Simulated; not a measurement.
# How long does r²SCAN take for SrPb?

The system is a crystal of composition SrPb. A relaxation of cell and atoms at the r²SCAN level (4 atoms, 4×4×4 k mesh) finished in 2.2 min, on 1 thread of an AMD EPYC (Zen 3).

Starting cell: 4 atoms, space group Cmcm, edges of 6.610, 6.610 and 4.648 Å, angles of 90°, 90° and 135.4°, 35.66 Å³ per atom. Relaxations of cell and atoms, run with an electronic-structure code. Settings: no spin polarisation.

| Method | Basis | k mesh | Relaxed volume (Å³/atom) | Gap (eV) | Wall time | Hardware | Notes |
| --- | --- | --- | --- | --- | --- | --- | --- |
| PBE | PAW, 420 eV | 6×6×6 | 37.41 | none | 44 s | 2 threads, Arm Neoverse V2 |  |
| PBEsol | PAW, 420 eV | 10×10×10 | 35.37 | none | 5.7 min | 1 thread, Arm Neoverse V1 | also fields on a grid |
| r²SCAN | PAW, 500 eV | 4×4×4 | 37.00 | none | 2.2 min | 1 thread, AMD EPYC (Zen 3) |  |

No ratio to PBE is drawn for r²SCAN, since the runs differ in hardware and settings.

The r²SCAN run was launched with `dft run input.yaml --threads 1 --pin off --max-ram 2560MiB --backend cpu --events-out ev --progress --plain --runs-dir out`.

Times are wall-clock times, each measured once on a host shared with other jobs, which makes it rough. The times of the program are those of a development build of December 2026. The results hold for the settings shown, and need not be converged.
